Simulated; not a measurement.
# C10H8Cl4MnN2: results and run times by method

C10H8Cl4MnN2 has 25 atoms, and is taken here as neutral and with spin multiplicity 2. A run at the PBE-QIDH/def2-TZVP level (613 basis functions) needed 34 s, on one NVIDIA H100 GPU and 2 threads of an AMD EPYC 7R13 (Zen 3), building on an earlier run. Every run below took under a minute.

Neighbour distances include: Mn–Cl 2.26 to 2.30 Å, Mn–N 2.01 Å, C–N 1.35 to 1.38 Å, C–C 1.39 to 1.44 Å. Single points, computed with an electronic-structure code. Settings: def2-TZVP (613 functions); unrestricted; no search from other starts; density fitting. Each run used one NVIDIA H100 GPU and 2 threads of an AMD EPYC 7R13 (Zen 3).
- PBE-D4 (started from an earlier run): 13 s; energy −3486.06562 hartree
- r²SCAN-D4 (started from an earlier run): 21 s; energy −3487.20515 hartree
- PBE0-D4: 20 s; energy −3486.18990 hartree
- r²SCANh-D4 (started from an earlier run): 35 s; energy −3487.13633 hartree
- PBE-QIDH (37 frozen orbitals; started from an earlier run): 34 s; energy −3485.54307 hartree

No ratio to PBE-D4 is drawn for the higher levels, because of different settings or a start from an earlier run. ⟨S²⟩ of the unrestricted determinant reaches 2.06, against 0.75 for a pure spin state.

The PBE-QIDH run was launched with `dft run in.yaml --threads 2 --pin off --events-out ev --progress --plain --max-ram 32768MiB --backend cuda --devices 0, --max-vram 18GiB`.

Each time is the wall time of a single run on a shared host, where other jobs can slow it. Other jobs may have used the GPU too. The times of the program are those of a development build of December 2026. The results hold for the settings shown, and need not be converged.
